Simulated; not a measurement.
LiSiH3O at 6 levels of theory: results, times and hardware

LiSiH3O has 6 atoms, and is taken here as neutral and with spin multiplicity 1. A run at the CCSD(T)/def2-TZVPP level (134 basis functions) took 2.7 s, on 2 threads of an AMD EPYC 9B45 (Zen 5). Every run below took under ten seconds.

Neighbour distances: Si–O 1.52 Å, Li–O 1.85 Å, Si–H 1.48 Å, Li–H 1.64 Å. Single points, run with an electronic-structure code. Settings: def2-TZVPP (134 functions). Each run used 2 threads of an AMD EPYC 9B45 (Zen 5).

Method     Energy (hartree)  Correlation energy (hartree)  HOMO–LUMO gap (eV)  Wall time  Notes
PBE-D4     −373.80633        –                             –                   0.55 s
r²SCAN-D4  −373.98839        –                             –                   0.95 s
B3LYP-D4   −374.10372        –                             –                   1.1 s
PBE0-D4    −373.83130        –                             0.82                0.85 s
ωB97M-V    −374.00342        –                             –                   1.6 s
CCSD(T)    −373.46786        −0.45139                      –                   2.7 s      6 frozen orbitals

At the same numerical settings on the same kind of machine, CCSD(T) took about 2.4 times as long as B3LYP-D4.

The CCSD(T) run was launched with:
    dft run in.yaml --threads 2 --pin off --events-out ev --progress --plain --max-ram 4352MiB

Each time is the wall time of a single run on a host shared with other jobs, which makes it rough. The program was a development build of December 2026, and later builds may differ in speed. Unless noted, its times include a search for a lower state from other starts. The results hold for the settings shown, and need not be converged.
